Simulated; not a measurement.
# Timings for C2H6AlClSi: PBE, CCSD(T) and more

C2H6AlClSi has 11 atoms, and is taken here as neutral and with spin multiplicity 1. A run at the CCSD(T)/def2-TZVPP level (272 basis functions) needed 1.8 min, on 4 threads of an AMD EPYC 7B13 (Zen 3).

Neighbour distances include: Al–Cl 2.46 Å, C–Cl 1.85 Å, Si–C 1.84 to 1.86 Å, Al–C 1.95 Å. Single points, computed with an electronic-structure code. Hardware for each run: 4 threads of an AMD EPYC 7B13 (Zen 3).

| Method | Basis | Energy (hartree) | Correlation energy (hartree) | HOMO–LUMO gap (eV) | Dipole (D) | Wall time | Notes |
| --- | --- | --- | --- | --- | --- | --- | --- |
| PBE-D4 | def2-TZVPP (272 functions) | −1071.36945 | – | 4.06 | 1.94 | 2.8 s | also forces |
| r²SCAN-D4 | def2-TZVPP (272 functions) | −1071.81614 | – | 4.49 | 2.05 | 4.8 s | also forces |
| PBE0-D4 | def2-TZVPP (272 functions) | −1071.46789 | – | 6.10 | – | 3.6 s |  |
| ωB97M-V | def2-TZVPP (272 functions) | −1071.84059 | – | 9.90 | 2.10 | 12 s | also forces |
| ωB97X-V | def2-TZVPP (272 functions) | −1071.77022 | – | 10.34 | – | 7.0 s |  |
| B2PLYP | def2-TZVPP (272 functions) | −1071.49896 | – | – | – | 6.0 s | 17 frozen orbitals |
| MP2 | def2-QZVPP (504 functions) | −1070.38992 | −0.78642 | – | – | 24 s | 17 frozen orbitals |
| CCSD(T) | def2-TZVPP (272 functions) | −1070.39413 | −0.82308 | – | – | 1.8 min | 17 frozen orbitals |

With matching settings and hardware, r²SCAN-D4/def2-TZVPP took about 1.7 times as long as PBE-D4/def2-TZVPP, and ωB97M-V/def2-TZVPP about 4.2 times. No ratio to PBE-D4/def2-TZVPP is drawn for the other higher levels, since the runs differ in settings.

The CCSD(T)/def2-TZVPP run was launched with `dft run in.yaml --threads 4 --pin off --events-out ev --progress --plain --max-ram 10444MiB`.

Times are wall-clock times, each measured once on a shared host, where other jobs can slow it. The times of the program are those of a development build of December 2026. Unless noted, its times include a search for a lower state from other starts. The results hold for the settings shown, and need not be converged.
